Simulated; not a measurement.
# Timings for C3H10B2ClN: r²SCAN, CCSD(T) and more

C3H10B2ClN (SMILES BN(BCl)CCC) has 17 atoms, and is taken here as neutral and with spin multiplicity 1. A run at the CCSD(T)/def2-SVP level (152 basis functions) took 32 s, on 4 threads of an Arm Neoverse V1. Every run below took under a minute.

Neighbour distances include: B–Cl 1.77 Å, C–N 1.48 Å, C–C 1.53 Å, B–N 1.43 Å. Single points, run with an electronic-structure code. Hardware for each run: 4 threads of an Arm Neoverse V1.

| Method | Basis | Energy (hartree) | Correlation energy (hartree) | Wall time | Notes |
| --- | --- | --- | --- | --- | --- |
| MP2 | def2-TZVPP (368 functions) | −684.06715 | −1.12455 | 9.9 s | 11 frozen orbitals |
| CCSD(T) | def2-SVP (152 functions) | −683.55811 | −1.01188 | 32 s | 11 frozen orbitals |

No ratio is drawn from the two times, since the runs differ in settings.

Another geometry was used too. Neighbour distances include: B–Cl 1.71 Å, C–N 1.47 Å, C–C 1.52 to 1.53 Å, B–N 1.41 to 1.42 Å. Single point, computed with an electronic-structure code. Settings: def2-SVP (152 functions); no search from other starts. r²SCAN-D4 took 2.2 s on 4 threads of an Arm Neoverse V1. Result: energy −684.60570 hartree.

The CCSD(T)/def2-SVP run was launched with `dft run input.yaml --threads 4 --pin off --max-ram 7830MiB --events-out events.jsonl --progress --plain --runs-dir runs`.

Times are wall-clock times, each measured once on a shared host, where other jobs can slow it. The times of the program are those of a development build of December 2026. Unless noted, its times include a search for a lower state from other starts. Results belong to these settings; their convergence is not shown here.
